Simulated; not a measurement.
# Timings for BaAs3: PBE and r²SCAN

The system is a crystal of composition BaAs3. A relaxation of cell and atoms at the r²SCAN level (4 atoms, 4×4×4 k mesh) finished in 20 s, on 1 thread of a virtual AMD Turin (Zen 5).

Starting cell: 4 atoms, space group Fm-3m, edges of 5.551 Å, angles of 60°, 30.24 Å³ per atom. Relaxations of cell and atoms, computed with an electronic-structure code. Settings: a 4×4×4 k mesh; no spin polarisation.
- PBE (plane waves to 420 eV with PAW): 17 s on 1 thread of an Intel Xeon Platinum 8259CL (Cascade Lake); relaxed volume 25.43 Å³/atom, no gap
- r²SCAN (plane waves to 500 eV with PAW): 20 s on 1 thread of a virtual AMD Turin (Zen 5); relaxed volume 25.33 Å³/atom, no gap

No ratio is drawn from the two times, since the runs differ in hardware and settings.

The r²SCAN run was launched with `dft run input.yaml --threads 1 --pin off --max-ram 3072MiB --backend cpu --events-out ev --progress --plain --runs-dir out`.

Times are wall-clock times, each measured once on a shared host, where other jobs can slow it. The times of the program are those of a development build of December 2026. The results hold for the settings shown, and need not be converged.
